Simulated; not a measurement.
# What PBE and HSE06 cost for Zn48HO47

The system is a supercell of composition Zn48HO47 with a charge of +1 per cell. A run at the HSE06 level (96 atoms, 1×1×1 shifted k mesh) needed 55 s, on one NVIDIA GB300 GPU and 8 threads of an Arm Neoverse V2. Every run below took under five minutes.

Cell: 96 atoms, edges of 9.690, 11.189 and 10.429 Å, angles of 90°, 11.78 Å³ per atom. Single points with forces, populations and analysis of states, run with an electronic-structure code. Settings: a 1×1×1 shifted k mesh; no spin polarisation; symmetry off.
- LDA (plane waves to 420 eV with PAW): 11 s on one NVIDIA H100 GPU and 4 threads of an AMD EPYC 7R13 (Zen 3); gap 1.82 eV, largest force 0.188 eV/Å
- PBE (plane waves to 420 eV with PAW): 9.1 s on one NVIDIA H100 GPU and 4 threads of an AMD EPYC 7R13 (Zen 3); gap 1.88 eV, largest force 0.182 eV/Å
- r²SCAN (plane waves to 500 eV with PAW): 17 s on one NVIDIA H100 GPU and 4 threads of an AMD EPYC 7R13 (Zen 3); gap 2.26 eV, largest force 0.056 eV/Å
- HSE06 (plane waves to 420 eV with PAW): 55 s on one NVIDIA GB300 GPU and 8 threads of an Arm Neoverse V2; gap 3.54 eV, largest force 0.163 eV/Å
- PBE0 (plane waves to 420 eV with PAW): 82 s on one NVIDIA H100 GPU and 4 threads of an AMD EPYC 7R13 (Zen 3); gap 4.26 eV, largest force 0.166 eV/Å

No ratio to PBE is drawn for r²SCAN, HSE06 or PBE0, because of different hardware or settings or a GPU on a shared host. The gap is 1.66 eV wider with HSE06 than with PBE.

The HSE06 run was launched with `dft run in.yaml --threads 8 --pin off --max-ram 118750MiB --runs-dir r --events-out ev --progress --plain --backend cuda --devices 0,`.

Times are wall-clock times, each measured once on a host shared with other jobs, which makes it rough. Other jobs may have used the GPU too. The program was a development build of December 2026, and later builds may differ in speed. Gaps lie between the cell's highest filled and lowest empty level on the k mesh. Results belong to these settings; their convergence is not shown here.
